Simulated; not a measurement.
# What PBE and CCSD(T) cost for C2H5AlSi

C2H5AlSi has 9 atoms, and is taken here as neutral and with spin multiplicity 1. A run at the CCSD(T)/def2-TZVPP level (216 basis functions) took 63 s, on 2 threads of an Arm Neoverse V2. Every run below took under five minutes.

Neighbour distances include: Al–Si 2.59 Å, Si–C 1.89 Å, Al–C 1.96 Å, Al–H 1.58 Å. Single points, run with an electronic-structure code. Settings: def2-TZVPP (216 functions). Each one ran with 2 threads of an Arm Neoverse V2.
- PBE-D4: 2.7 s; energy −610.74258 hartree
- r²SCAN-D4: 6.0 s; energy −611.02806 hartree
- B3LYP-D4: 3.2 s; energy −611.18877 hartree
- PBE0-D4: 3.6 s; energy −610.80257 hartree, HOMO–LUMO gap 3.77 eV
- ωB97M-V: 12 s; energy −611.05522 hartree
- CCSD(T) (12 frozen orbitals): 63 s; energy −610.06874 hartree, correlation energy −0.59155 hartree

On like hardware and at like settings, r²SCAN-D4 took about 2.3 times as long as PBE-D4, ωB97M-V about 4.5 times and CCSD(T) about 24 times.

The CCSD(T) run was launched with `dft run in.yaml --threads 2 --pin off --events-out ev --progress --plain --max-ram 4352MiB`.

Times are wall-clock times, each measured once on a shared host, where other jobs can slow it. The times of the program are those of a development build of December 2026. Unless noted, its times include a search for a lower state from other starts. Results belong to these settings; their convergence is not shown here.
